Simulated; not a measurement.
# B2NH3O at 2 levels of theory: results, times and hardware

B2NH3O has 7 atoms, and is taken here as neutral and with spin multiplicity 1. A geometry optimisation at the BHLYP-D4/def2-TZVP level (142 basis functions) took 72 s, on 1 thread of an Arm Neoverse N1. Every run below took under five minutes.

Neighbour distances at the start include: B–O 1.42 Å, B–N 1.45 Å, B–B 1.84 Å, N–H 1.02 Å. Geometry optimisations, run with an electronic-structure code. Settings: def2-TZVP (142 functions). Each one ran with 1 thread of an Arm Neoverse N1.

| Method | Energy (hartree) | Dipole (D) | Wall time |
| --- | --- | --- | --- |
| HF | −180.62269 | 2.30 | 42 s |
| BHLYP-D4 | −181.57902 | 2.32 | 72 s |

No cost ratio is given, because of possibly different numbers of steps.

The BHLYP-D4 run was launched with `dft run input.yaml --threads 1 --pin off --max-ram 2560MiB --backend cpu --events-out ev --progress --plain --runs-dir out`.

Each time is the wall time of a single run on a shared host, where other jobs can slow it. The program was a development build of December 2026, and later builds may differ in speed. Unless noted, its times include a search for a lower state from other starts. The results hold for the settings shown, and need not be converged.
